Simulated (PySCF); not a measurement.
C9H3N3: results and run times by method

C9H3N3 (SMILES N#Cc1cccc(C#N)c1C#N) has 15 atoms, and is taken here as neutral and with spin multiplicity 1. An NMR calculation at the PBE0/pcSseg-1 level (219 basis functions) took 12 s in PySCF, on 2 threads of an AMD EPYC 9R45 (Zen 5).

Neighbour distances: C–N 1.16 Å, C–C 1.39 to 1.43 Å, C–H 1.09 Å. NMR calculations, run with PySCF 2.14.0 (with in-house routines). Settings: density fitting. Each run used 2 threads of an AMD EPYC 9R45 (Zen 5).

Method  Basis                     Mean C shielding (ppm)  Mean H shielding (ppm)  HOMO–LUMO gap (eV)  Wall time  Notes
PBE0    pcSseg-1 (219 functions)  56.2                    23.41                   5.72                12 s       also field gradients
WP04    pcSseg-2 (474 functions)  41.1                    23.96                   4.75                45 s

No cost ratio is given, since the runs differ in settings.

Times are wall-clock times, each measured once on a shared host, where other jobs can slow it. The results hold for the settings shown, and need not be converged.
